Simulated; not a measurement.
# In63P63Se at 2 levels of theory: results, times and hardware

The system is a supercell of composition In63P63Se with a charge of −2 per cell. A run at the HSE06 level (127 atoms, 1×1×1 k mesh) needed 65 s, on one NVIDIA H100 GPU and 4 threads of an AMD EPYC 7R13 (Zen 3), building on an earlier run. Every run below took under five minutes.

Cell: 127 atoms, edges of 16.711 Å, angles of 60°, 25.98 Å³ per atom. Single points with forces, populations and analysis of states, computed with an electronic-structure code. Settings: plane waves to 420 eV with PAW (an earlier set); no spin polarisation; started from an earlier run. Hardware for each run: one NVIDIA H100 GPU and 4 threads of an AMD EPYC 7R13 (Zen 3).

| Method | k mesh | Gap (eV) | Largest force (eV/Å) | Wall time |
| --- | --- | --- | --- | --- |
| PBE | 2×2×2 shifted | 0.92 | 0.122 | 60 s |
| HSE06 | 1×1×1 | 1.17 | 0.479 | 65 s |

No cost ratio is given, since the runs differ in settings.

Each time is the wall time of a single run on a host shared with other jobs, which makes it rough. Other jobs may have used the GPU too. The program was a development build of December 2026, and later builds may differ in speed. Gaps lie between the cell's highest filled and lowest empty level on the k mesh. The results hold for the settings shown, and need not be converged.
